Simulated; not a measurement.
# Timings for CH3BOSi: PBE and PBE0

CH3BOSi (SMILES BOC#[SiH]) has 7 atoms, and is taken here as neutral and with spin multiplicity 1. A geometry optimisation at the PBE0-D4/def2-TZVP level (148 basis functions) took 1.7 min, on 2 threads of an Arm Neoverse V1. Every run below took under five minutes.

Neighbour distances at the start include: Si–C 1.72 Å, C–O 1.35 Å, B–O 1.31 Å, Si–H 1.46 Å. Geometry optimisation, computed with an electronic-structure code. Settings: def2-TZVP (148 functions). PBE0-D4 took 1.7 min on 2 threads of an Arm Neoverse V1. Result: energy −429.17139 hartree, dipole 0.38 D.

Neighbour distances at the start include: Si–C 1.66 Å, C–O 1.63 Å, B–O 1.36 Å, Si–H 1.42 Å. Geometry optimisation, computed with an electronic-structure code. Settings: def2-SVP (75 functions). PBE-D4 took 25 s on 2 threads of an Arm Neoverse V1. Result: energy −428.85749 hartree, dipole 1.05 D.

The PBE0-D4/def2-TZVP run was launched with `dft run in.yaml --threads 2 --pin off --events-out ev --progress --plain --max-ram 4352MiB`.

Each time is the wall time of a single run on a shared host, where other jobs can slow it. The program was a development build of December 2026, and later builds may differ in speed. Unless noted, its times include a search for a lower state from other starts. The results hold for the settings shown, and need not be converged.
